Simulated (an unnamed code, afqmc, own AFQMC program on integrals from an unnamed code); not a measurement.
# AlGe at 13 levels of theory: results, times and hardware

AlGe has 2 atoms, and is taken here with a charge of +1 and with spin multiplicity 3, which need not be its ground state. A run at the CCSD(T)/def2-TZVPP level (90 basis functions) finished in 17 s in the unnamed code, on 1 thread of an Arm Neoverse V2.

No bond of normal length joins Ge and Al, which come within 3.13 Å. Single points, computed with the unnamed code.

| Method | Basis | Energy (hartree) | Correlation energy (hartree) | Wall time | Hardware | Notes |
| --- | --- | --- | --- | --- | --- | --- |
| PBE | cc-pVDZ (45 functions) | −2318.61707 | – | 6.0 s | 1 thread, Arm Neoverse V1 | unrestricted |
| r²SCAN | cc-pVDZ (45 functions) | −2319.01528 | – | 9.0 s | 1 thread, Arm Neoverse V1 | unrestricted |
| HF | cc-pVDZ (45 functions) | −2316.98203 | – | 2.5 s | 1 thread, Arm Neoverse V1 | unrestricted |
| B3LYP | cc-pVDZ (45 functions) | −2319.13597 | – | 2.7 s | 1 thread, Arm Neoverse V1 | unrestricted |
| PBE0 | cc-pVDZ (45 functions) | −2318.68955 | – | 1.9 s | 1 thread, Arm Neoverse V1 | unrestricted |
| ωB97M-V | cc-pVDZ (45 functions) | −2318.94890 | – | 10 s | 1 thread, Arm Neoverse V1 | unrestricted |
| B2PLYP | cc-pVDZ (45 functions) | −2318.53879 | – | 2.6 s | 1 thread, Arm Neoverse V1 | 19 frozen orbitals; unrestricted |
| MP2 | def2-QZVPP (159 functions) | −2317.15147 | −0.08936 | 19 s | 1 thread, Arm Neoverse V2 | 19 frozen orbitals; unrestricted |
| RPA@PBE | cc-pVDZ (45 functions) | −2317.14097 | −0.18183 | 10 s | 1 thread, Arm Neoverse V1 | 19 frozen orbitals; unrestricted |
| CCSD(T) | cc-pVDZ (45 functions) | −2317.08364 | −0.10161 | 3.7 s | 1 thread, Arm Neoverse V1 | 19 frozen orbitals; unrestricted |
| CCSD(T) | def2-TZVPP (90 functions) | −2317.12777 | −0.11389 | 17 s | 1 thread, Arm Neoverse V2 | 19 frozen orbitals; unrestricted |
| CCSDT(Q) | cc-pVDZ (45 functions) | −2317.08453 | −0.10251 | 8.0 s | 1 thread, Arm Neoverse V1 | 19 frozen orbitals; unrestricted |
| full CI | cc-pVDZ (45 functions) | −2317.08429 | – | 19 s | 1 thread, Arm Neoverse V1 | 19 frozen orbitals; restricted open-shell |

No ratio to PBE/cc-pVDZ is drawn for the higher levels, because of different hardware or settings or searches for a lower state. CCSDT(Q)/cc-pVDZ lies 0.89 millihartree below CCSD(T)/cc-pVDZ.

The geometry is the same as above. Single point, run with afqmc (an in-house AFQMC program). Settings: cc-pVDZ (45 functions); unrestricted; 6 correlated electrons; integrals made beforehand. AFQMC/HF (phaseless, with the HF trial state; statistical error 0.86 millihartree) result: energy −2317.08056 hartree.

The CCSD(T)/def2-TZVPP run was launched with `dft run in.yaml --threads 1 --pin off --events-out ev --progress --plain --max-ram 1843MiB`.

Times are wall-clock times, each measured once on a host shared with other jobs, which makes it rough. The times of the unnamed code are those of a development build of December 2026. Unless noted, its times include a search for a lower state from other starts. The results hold for the settings shown, and need not be converged.
